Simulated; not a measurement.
The cost of calculations on GaAlHO

GaAlHO has 4 atoms, and is taken here as neutral and with spin multiplicity 4, which need not be its ground state. A run at the CCSDT(Q)/cc-pVDZ level (64 basis functions) took 49 s, on 1 thread of an Arm Neoverse V2. Every run below took under a minute.

Neighbour distances: Ga–Al 2.31 Å, Al–O 1.65 Å, O–H 0.95 Å. Single points, run with an electronic-structure code. Settings: unrestricted. Hardware for each run: 1 thread of an Arm Neoverse V2.

Method     Basis                   Energy (hartree)  Correlation energy (hartree)  Dipole (D)  Wall time  Notes
PBE        cc-pVDZ (64 functions)  −2242.52580       –                             –           1.7 s
B97M-V     cc-pVDZ (64 functions)  −2242.57160       –                             –           8.5 s
r²SCAN     cc-pVDZ (64 functions)  −2242.96309       –                             2.07        5.0 s      also forces
HF         cc-pVDZ (64 functions)  −2240.57016       –                             –           1.4 s
B3LYP      cc-pVDZ (64 functions)  −2243.09634       –                             –           2.8 s
CAM-B3LYP  cc-pVDZ (64 functions)  −2243.11741       –                             –           3.2 s
ωB97M-V    cc-pVDZ (64 functions)  −2242.88567       –                             2.67        16 s       also forces
B2PLYP     cc-pVDZ (64 functions)  −2242.42999       –                             –           3.0 s      20 frozen orbitals
MP2        STO-3G (33 functions)   −2214.50699       −0.06883                      –           1.6 s      15 frozen orbitals
RPA@PBE    cc-pVDZ (64 functions)  −2240.97384       −0.44174                      –           2.8 s      20 frozen orbitals
CCSD(T)    cc-pVDZ (64 functions)  −2240.86117       −0.29101                      –           11 s       20 frozen orbitals; also forces
CCSDT(Q)   cc-pVDZ (64 functions)  −2240.86326       −0.29310                      –           49 s       20 frozen orbitals

No ratio to PBE/cc-pVDZ is drawn for the higher levels, because of different settings or searches for a lower state. CCSDT(Q)/cc-pVDZ lies 2.09 millihartree below CCSD(T)/cc-pVDZ.

The CCSDT(Q)/cc-pVDZ run was launched with:
    dft run in.yaml --threads 1 --pin off --events-out ev --progress --plain --max-ram 2393MiB

Each time is the wall time of a single run on a host shared with other jobs, which makes it rough. The times of the program are those of a development build of December 2026. Unless noted, its times include a search for a lower state from other starts. Results belong to these settings; their convergence is not shown here.
